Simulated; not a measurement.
# In11Ga5N16: results and run times by method

The system is a periodic cell of composition In11Ga5N16. A run at the HSE06 level (64 atoms, 1×1×1 k mesh) finished in 5.8 min, on 7 threads of an Arm Neoverse V2. Every run below took under ten minutes.

Cell: 64 atoms, space group P1, edges of 9.665 Å, angles of 90°, 14.10 Å³ per atom. Single point with forces, populations and analysis of states, computed with an electronic-structure code. Settings: plane waves to 420 eV with PAW; a 1×1×1 k mesh; no spin polarisation. HSE06 took 5.8 min on 7 threads of an Arm Neoverse V2. Result: gap 1.08 eV, largest force 0.165 eV/Å.

Starting cell: 64 atoms, space group P1, edges of 9.671 Å, angles of 90°, 14.13 Å³ per atom. Relaxation of the atoms and part of the cell, computed with an electronic-structure code. Further output: populations. Settings: plane waves to 420 eV with PAW; a 1×1×1 shifted k mesh; no spin polarisation; symmetry off. PBEsol took 85 s on 7 threads of an Arm Neoverse V2. Result: relaxed volume 14.10 Å³/atom, gap 1.49 eV.

Times are wall-clock times, each measured once on a shared host, where other jobs can slow it. The program was a development build of December 2026, and later builds may differ in speed. Gaps are read on the k mesh, which can miss the band edges. Results belong to these settings; their convergence is not shown here.
